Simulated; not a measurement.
Ru2Al: results and run times by method

Ru2Al has 3 atoms, and is taken here with a charge of +1 and with spin multiplicity 3, which need not be its ground state. A run at the RPA@PBE/def2-TZVP level (117 basis functions) needed 6.5 s, on 4 threads of an Arm Neoverse N1, building on an earlier run. Every run below took under a minute.

Neighbour distances: Ru–Ru 2.28 Å, Ru–Al 2.32 to 2.54 Å. Single points, run with an electronic-structure code. Settings: unrestricted; no search from other starts. Hardware for each run: 4 threads of an Arm Neoverse N1.

Method      Basis                      Energy (hartree)  Correlation energy (hartree)  Wall time  Notes
PBE-D4      def2-TZVP (117 functions)  −431.86450        –                             8.0 s      core potential; started from an earlier run
revPBE-D4   def2-TZVP (117 functions)  −432.02626        –                             8.0 s      core potential; started from an earlier run
r²SCAN-D4   def2-TZVP (117 functions)  −431.98394        –                             19 s       core potential; started from an earlier run
HF          STO-3G (63 functions)      −9034.24734       –                             6.5 s
B3LYP-D4    def2-TZVP (117 functions)  −432.00436        –                             12 s       core potential; started from an earlier run
r²SCAN0-D4  def2-TZVP (117 functions)  −431.85770        –                             22 s       core potential; started from an earlier run
r²SCANh-D4  def2-TZVP (117 functions)  −431.93187        –                             22 s       core potential; started from an earlier run
PBE-QIDH    def2-TZVP (117 functions)  −431.44255        –                             12 s       5 frozen orbitals; core potential; started from an earlier run
MP2         def2-TZVP (117 functions)  −430.75266        −0.87354                      4.9 s      5 frozen orbitals; core potential; started from an earlier run
RPA@PBE     def2-TZVP (117 functions)  −431.13700        −1.42434                      6.5 s      5 frozen orbitals; core potential; started from an earlier run

No ratio to PBE-D4/def2-TZVP is drawn for the higher levels, because of a start from an earlier run. ⟨S²⟩ of the unrestricted determinant reaches 6.22, against 2.00 for a pure spin state.

The RPA@PBE/def2-TZVP run was launched with:
    dft run in.yaml --threads 4 --pin off --events-out ev --progress --plain --max-ram 3916MiB

Each time is the wall time of a single run on a host shared with other jobs, which makes it rough. The program was a development build of December 2026, and later builds may differ in speed. The results hold for the settings shown, and need not be converged.
